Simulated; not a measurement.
# Pb4Te3: results and run times by method

Pb4Te3 has 7 atoms, and is taken here as neutral and with spin multiplicity 1. A run at the RPA@PBE/def2-SVP level (182 basis functions) finished in 15 s, on 4 threads of an Arm Neoverse V2, building on an earlier run. Every run below took under a minute.

Neighbour distances: Pb–Pb 3.43 Å, Pb–Te 3.02 to 3.06 Å. Single points, run with an electronic-structure code. Settings: no search from other starts; core potential; started from an earlier run. Each one ran with 4 threads of an Arm Neoverse V2.

| Method | Basis | Energy (hartree) | Correlation energy (hartree) | HOMO–LUMO gap (eV) | Wall time | Notes |
| --- | --- | --- | --- | --- | --- | --- |
| PBE-D4 | def2-SVP (182 functions) | −1576.06785 | – | 2.20 | 4.3 s |  |
| r²SCAN-D4 | def2-TZVP (350 functions) | −1576.65913 | – | 2.45 | 23 s |  |
| PBE0-D4 | def2-SVP (182 functions) | −1575.98630 | – | 3.44 | 9.5 s |  |
| MP2 | def2-SVP (182 functions) | −1569.40362 | −0.76389 | – | 9.0 s | 28 frozen orbitals |
| RPA@PBE | def2-SVP (182 functions) | −1569.70655 | −1.15693 | – | 15 s | 28 frozen orbitals |

No ratio to PBE-D4/def2-SVP is drawn for the higher levels, because of different settings or a start from an earlier run.

The RPA@PBE/def2-SVP run was launched with `dft run in.yaml --threads 4 --pin off --events-out ev --progress --plain --max-ram 4787MiB`.

Each time is the wall time of a single run on a shared host, where other jobs can slow it. The times of the program are those of a development build of December 2026. Results belong to these settings; their convergence is not shown here.
